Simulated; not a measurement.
# How long does HSE06 take for CaGeTe2?

The system is a crystal of composition CaGeTe2. A run at the HSE06 level (4 atoms, 4×4×4 k mesh) finished in 58 s, on 4 threads of an Arm Neoverse N1. Every run below took under five minutes.

Cell: 4 atoms, space group R-3m, edges of 7.662 Å, angles of 33.2°, 29.94 Å³ per atom. Single points, computed with an electronic-structure code. Settings: no spin polarisation.
- PBE (plane waves to 420 eV with PAW; 6×6×6 mesh; also optical spectra): 2.0 min on 4 threads of an Intel Xeon 6975P-C (Granite Rapids); gap 1.54 eV
- r²SCAN (plane waves to 500 eV with PAW; 6×6×6 mesh; also forces, stress and fields on a grid): 13 s on 4 threads of an Arm Neoverse N1; gap 1.78 eV, pressure 0.0 GPa, largest force 0.003 eV/Å
- HSE06 (plane waves to 420 eV with PAW; 4×4×4 mesh; also forces and stress): 58 s on 4 threads of an Arm Neoverse N1; gap 2.08 eV, pressure −0.3 GPa, largest force 0.072 eV/Å

No ratio to PBE is drawn for r²SCAN or HSE06, since the runs differ in hardware and settings.

The HSE06 run was launched with `dft run input.yaml --threads 4 --pin off --max-ram 3686MiB --backend cpu --events-out ev --progress --plain --runs-dir out`.

Times are wall-clock times, each measured once on a shared host, where other jobs can slow it. The program was a development build of December 2026, and later builds may differ in speed. Gaps are read on the k mesh, which can miss the band edges. The results hold for the settings shown, and need not be converged.
